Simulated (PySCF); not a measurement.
# How long does MP2 take for C6H3Al?

C6H3Al (SMILES C#[C][Al]([C]#C)[C]#C) has 10 atoms, and is taken here as neutral and with spin multiplicity 1. A run at the MP2/6-311G** level (152 basis functions) finished in 1.8 min in PySCF, on 1 thread of an Intel Xeon at 2.7 GHz.

Neighbour distances: Al–C 1.89 Å, C–C 1.21 Å, C–H 1.07 Å. Single points with forces, run with PySCF 2.14.0. Each run used 1 thread of an Intel Xeon at 2.7 GHz.

| Method | Basis | Energy (hartree) | Correlation energy (hartree) | HOMO–LUMO gap (eV) | Dipole (D) | Wall time | Notes |
| --- | --- | --- | --- | --- | --- | --- | --- |
| PBE | def2-SVP (117 functions) | −472.01111 | – | 4.09 | 0.01 | 62 s |  |
| HF | def2-SVP (117 functions) | −470.48622 | – | 11.80 | 0.01 | 15 s |  |
| B3LYP | cc-pVDZ (117 functions) | −472.73495 | – | 5.56 | 0.01 | 78 s |  |
| PBE0 | def2-SVP (117 functions) | −472.04866 | – | 6.08 | 0.01 | 62 s |  |
| MP2 | 6-311G** (152 functions) | −471.62563 | −0.83010 | – | – | 1.8 min | 11 frozen orbitals |

With matching settings and hardware, PBE0/def2-SVP took about as long as PBE/def2-SVP. No ratio to PBE/def2-SVP is drawn for B3LYP/cc-pVDZ or MP2/6-311G**, since the runs differ in settings.

The MP2/6-311G** run was launched with `OMP_NUM_THREADS=1 python job.py`.

Each time is the wall time of a single run on a host shared with other jobs, which makes it rough. The results hold for the settings shown, and need not be converged.
